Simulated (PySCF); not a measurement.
# How long does B3LYP take for TlH2O2?

TlH2O2 has 5 atoms, and is taken here with a charge of +1 and with spin multiplicity 1. A run at the B3LYP level (64 basis functions) needed 1.5 s in PySCF, on 2 threads of an Arm Neoverse V2, building on an earlier run. Every run below took under ten seconds.

Neighbour distances: Tl–O 1.98 Å, O–H 0.98 Å. Single points with forces, run with PySCF 2.14.0. Settings: Tl def2-SVP with ECP60, O def2-SVP, H def2-SVP (64 functions); density fitting; started from an earlier run. Each one ran with 2 threads of an Arm Neoverse V2.

| Method | Energy (hartree) | HOMO–LUMO gap (eV) | Wall time |
| --- | --- | --- | --- |
| BLYP | −323.68017 | 3.02 | 1.6 s |
| PBE | −323.59998 | 3.05 | 1.7 s |
| M06-L | −323.81558 | 3.65 | 2.3 s |
| TPSS | −323.69094 | 3.33 | 2.4 s |
| HF | −321.94827 | 13.60 | 0.70 s |
| B3LYP | −323.77230 | 5.22 | 1.5 s |

No ratio to PBE is drawn for M06-L, TPSS or B3LYP, because of a start from an earlier run.

The B3LYP run was launched with `OMP_NUM_THREADS=2 python run.py`.

Times are wall-clock times, each measured once on a host shared with other jobs, which makes it rough. Results belong to these settings; their convergence is not shown here.
